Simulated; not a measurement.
# Timings for YRe: PBE and r²SCAN

The system is a crystal of composition YRe. A run at the r²SCAN level (2 atoms, 10×10×10 k mesh) finished in 3.2 s, on 2 threads of an Arm Neoverse V2. Every run below took under ten seconds.

Cell: 2 atoms, space group Pm-3m, edges of 3.453 Å, angles of 90°, 20.59 Å³ per atom. Single points with forces and stress, run with an electronic-structure code. Settings: no spin polarisation. Hardware for each run: 2 threads of an Arm Neoverse V2.

| Method | Basis | k mesh | Gap (eV) | Pressure (GPa) | Wall time |
| --- | --- | --- | --- | --- | --- |
| PBE | PAW, 420 eV | 6×6×6 | none | −0.1 | 0.54 s |
| r²SCAN | PAW, 500 eV | 10×10×10 | none | −1.9 | 3.2 s |

No cost ratio is given, since the runs differ in settings.

The r²SCAN run was launched with `dft run input.yaml --threads 2 --pin off --max-ram 2662MiB --backend cpu --events-out ev --progress --plain --runs-dir out`.

Each time is the wall time of a single run on a shared host, where other jobs can slow it. The times of the program are those of a development build of December 2026. Results belong to these settings; their convergence is not shown here.
